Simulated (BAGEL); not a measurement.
# Timings for CH4FO2Si: HF, B3LYP and more

CH4FO2Si has 9 atoms, and is taken here with a charge of +1 and with spin multiplicity 1. A run at the B3LYP/def2-SVP level (94 basis functions) finished in 12 s in BAGEL, on 1 thread of an Arm Neoverse V1.

Neighbour distances include: Si–F 1.60 Å, Si–O 1.63 Å, C–O 1.41 Å, O–H 0.96 Å. Single points, computed with BAGEL 1.2.2. Settings: def2-SVP (94 functions); density fitting with qzvpp-jkfit. Each run used 1 thread of an Arm Neoverse V1.
- HF: 2.4 s; energy −577.74999 hartree, HOMO–LUMO gap 11.14 eV
- B3LYP: 12 s; energy −579.76492 hartree, HOMO–LUMO gap 3.67 eV
- PBE0: 12 s; energy −579.32035 hartree, HOMO–LUMO gap 4.14 eV

No ratio to HF is drawn for B3LYP or PBE0, because of a very short run.

The B3LYP run was launched with `BAGEL_NUM_THREADS=1 BAGEL job.json > job.out`.

Times are wall-clock times, each measured once on a host shared with other jobs, which makes it rough. Results belong to these settings; their convergence is not shown here.
